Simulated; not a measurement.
# What PBE and PBE0 cost for AgBr2

AgBr2 has 3 atoms, and is taken here with a charge of +1 and with spin multiplicity 3, which need not be its ground state. A run at the PBE0-D4/def2-TZVP level (136 basis functions) finished in 22 s, on 4 threads of an Arm Neoverse V1. Every run below took under a minute.

Neighbour distances: Ag–Br 2.43 Å. Single points, run with an electronic-structure code. Settings: def2-TZVP (136 functions); unrestricted; no search from other starts; core potential. Each one ran with 4 threads of an Arm Neoverse V1.

| Method | Energy (hartree) | Wall time | Notes |
| --- | --- | --- | --- |
| PBE-D4 | −5294.24333 | 3.3 s | started from an earlier run |
| r²SCAN-D4 | −5295.01114 | 57 s | started from an earlier run |
| PBE0-D4 | −5294.38650 | 22 s |  |

No ratio to PBE-D4 is drawn for r²SCAN-D4 or PBE0-D4, because of different settings or a start from an earlier run.

The PBE0-D4 run was launched with `dft run in.yaml --threads 4 --pin off --events-out ev --progress --plain --max-ram 3916MiB`.

Times are wall-clock times, each measured once on a host shared with other jobs, which makes it rough. The times of the program are those of a development build of December 2026. The results hold for the settings shown, and need not be converged.
